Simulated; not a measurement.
# What PBE and HSE06 cost for FeTe2

The system is a crystal of composition FeTe2. A run at the HSE06 level (6 atoms, 4×2×4 k mesh) took 2.1 min, on one NVIDIA H100 GPU and 2 threads of an AMD EPYC 7R13 (Zen 3).

Cell: 6 atoms, space group Pnnm, edges of 5.245, 6.246 and 3.881 Å, angles of 90°, 21.19 Å³ per atom. Single points with forces, stress and bands on a path, computed with an electronic-structure code. Settings: no spin polarisation.

| Method | Basis | k mesh | Gap (eV) | Pressure (GPa) | Largest force (eV/Å) | Wall time | Hardware | Notes |
| --- | --- | --- | --- | --- | --- | --- | --- | --- |
| PBE | PAW, 420 eV | 6×4×6 | 0.08 | 0.7 | 0.206 | 21 s | 2 threads, AMD EPYC 7R13 (Zen 3) | also fields on a grid |
| r²SCAN | PAW, 500 eV | 6×4×6 | 0.45 | 0.0 | 0.002 | 29 s | 2 threads, AMD EPYC 7R13 (Zen 3) |  |
| HSE06 | PAW, 420 eV | 4×2×4 | 1.15 | −0.4 | 0.570 | 2.1 min | 1 × NVIDIA H100 + 2 threads, AMD EPYC 7R13 (Zen 3) |  |
| PBE0 | PAW, 420 eV | 4×2×4 | 1.81 | −0.4 | 0.612 | 2.0 min | 1 × NVIDIA H100 + 2 threads, AMD EPYC 7R13 (Zen 3) | also fields on a grid |

No ratio to PBE is drawn for r²SCAN, HSE06 or PBE0, since the runs differ in hardware or settings. A busy host probably lengthened the runs of HSE06 and PBE0.

Starting cell: 6 atoms, space group Pnnm, edges of 5.257, 6.258 and 3.896 Å, angles of 90°, 21.36 Å³ per atom. Relaxations of cell and atoms, computed with an electronic-structure code. Settings: a 4×4×6 k mesh; no spin polarisation. Each one ran with 2 threads of an AMD EPYC 7R13 (Zen 3).

| Method | Basis | Relaxed volume (Å³/atom) | Gap (eV) | Wall time |
| --- | --- | --- | --- | --- |
| PBEsol | PAW, 420 eV | 20.37 | 0.03 | 46 s |
| r²SCAN | PAW, 500 eV | 21.19 | 0.45 | 1.8 min |

No cost ratio is given, since the runs differ in settings.

The r²SCAN (relaxation) run was launched with `dft run input.yaml --threads 2 --pin off --max-ram 29491MiB --backend cpu --events-out ev --progress --plain --runs-dir out`.

Each time is the wall time of a single run on a host shared with other jobs, which makes it rough. Other jobs may have used the GPU too. The times of the program are those of a development build of December 2026. Gaps are read on the k mesh, which can miss the band edges. Results belong to these settings; their convergence is not shown here.
